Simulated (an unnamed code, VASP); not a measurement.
# How long does r²SCAN take for WB2N4?

The system is a crystal of composition WB2N4. A relaxation of cell and atoms at the r²SCAN+rVV10 level (7 atoms, 6×8×4 k mesh) finished in 77 s in the unnamed code, on 4 threads of an Arm Neoverse V1.

Starting cell: 7 atoms, space group Pm, edges of 4.324, 2.660 and 5.545 Å, angles of 90°, 86° and 90°, 9.09 Å³ per atom. Relaxation of cell and atoms, computed with the unnamed code. Settings: plane waves to 500 eV with PAW; a 6×8×4 k mesh; no spin polarisation. r²SCAN+rVV10 took 77 s on 4 threads of an Arm Neoverse V1. Result: relaxed volume 9.19 Å³/atom, no gap.

The cell is the same as at the start above. Single point with forces and stress, computed with VASP 6.6.1. Settings: plane waves to 600 eV with PAW (B, N, W_sv); a 4×8×4 k mesh; no spin polarisation; PBEsol. Result: no gap, pressure 0.8 GPa, largest force 0.122 eV/Å.

The r²SCAN+rVV10 run was launched with `dft run input.yaml --threads 4 --pin off --max-ram 4608MiB --backend cpu --events-out ev --progress --plain --runs-dir out`.

Each time is the wall time of a single run on a shared host, where other jobs can slow it. The unnamed code was a development build of December 2026, and later builds may differ in speed. The results hold for the settings shown, and need not be converged.
